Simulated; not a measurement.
# W4CuSi8 at 3 levels of theory: results, times and hardware

The system is a supercell of composition W4CuSi8. A run at the r²SCAN level (13 atoms, 4×4×3 k mesh) took 3.1 s, on 8 threads of an AMD EPYC 9R45 (Zen 5). Every run below took under ten seconds.

Cell: 13 atoms, edges of 4.567, 4.567 and 7.868 Å, angles of 90°, 12.62 Å³ per atom. Single points with forces, run with an electronic-structure code. Settings: a 4×4×3 k mesh; no spin polarisation. Hardware for each run: 8 threads of an AMD EPYC 9R45 (Zen 5).
- LDA (plane waves to 420 eV with PAW (an earlier set)): 1.7 s; no gap, largest force 0.222 eV/Å
- PBEsol (plane waves to 420 eV with PAW (an earlier set)): 1.8 s; no gap, largest force 0.123 eV/Å
- r²SCAN (plane waves to 500 eV with PAW (an earlier set)): 3.1 s; no gap, largest force 0.121 eV/Å

No ratio to LDA is drawn for r²SCAN, since the runs differ in settings.

The r²SCAN run was launched with `dft run input.yaml --threads 8 --pin off --max-ram 19783MiB --backend cpu --events-out ev --progress --plain --runs-dir out`.

Each time is the wall time of a single run on a host shared with other jobs, which makes it rough. The times of the program are those of a development build of December 2026. The results hold for the settings shown, and need not be converged.
